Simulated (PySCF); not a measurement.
What revPBE and PBE0 cost for C7H11Cl

C7H11Cl (SMILES ClC12CCC(CC1)C2) has 19 atoms, and is taken here as neutral and with spin multiplicity 1. An NMR calculation at the PBE0/pcSseg-1 level (198 basis functions) needed 26 s in PySCF, on 1 thread of an Arm Neoverse V2. Every run below took under a minute.

Neighbour distances: C–Cl 1.77 Å, C–C 1.53 to 1.54 Å, C–H 1.09 Å. NMR calculations, computed with PySCF 2.14.0 (with in-house routines). Settings: pcSseg-1 (198 functions); density fitting. Each run used 1 thread of an Arm Neoverse V2.

Method  Mean C shielding (ppm)  Mean H shielding (ppm)  HOMO–LUMO gap (eV)  Wall time  Notes
revPBE  136.7                   30.00                   6.55                37 s
PBE0    142.4                   30.00                   8.81                26 s       also field gradients

No ratio is drawn from the two times, since the runs differ in settings.

Times are wall-clock times, each measured once on a host shared with other jobs, which makes it rough. Results belong to these settings; their convergence is not shown here.
